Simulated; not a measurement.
# Timings for In4Sb3: PBE, PBE0 and more

In4Sb3 has 7 atoms, and is taken here as neutral and with spin multiplicity 2. A run at the PBE0-D4/def2-TZVP level (350 basis functions) finished in 82 s, on 4 threads of an Arm Neoverse V1. Every run below took under five minutes.

Neighbour distances: Sb–Sb 2.87 to 2.90 Å, In–Sb 3.05 to 3.46 Å, In–In 3.21 Å. Single points, computed with an electronic-structure code. Settings: def2-TZVP (350 functions); unrestricted; no search from other starts; core potential. Each run used 4 threads of an Arm Neoverse V1.

| Method | Energy (hartree) | Wall time | Notes |
| --- | --- | --- | --- |
| PBE-D4 | −1481.63035 | 28 s | started from an earlier run |
| r²SCAN-D4 | −1482.15034 | 61 s | started from an earlier run |
| PBE0-D4 | −1481.62772 | 82 s |  |

No ratio to PBE-D4 is drawn for r²SCAN-D4 or PBE0-D4, because of different settings or a start from an earlier run.

The PBE0-D4 run was launched with `dft run in.yaml --threads 4 --pin off --events-out ev --progress --plain --max-ram 6963MiB`.

Each time is the wall time of a single run on a shared host, where other jobs can slow it. The times of the program are those of a development build of December 2026. The results hold for the settings shown, and need not be converged.
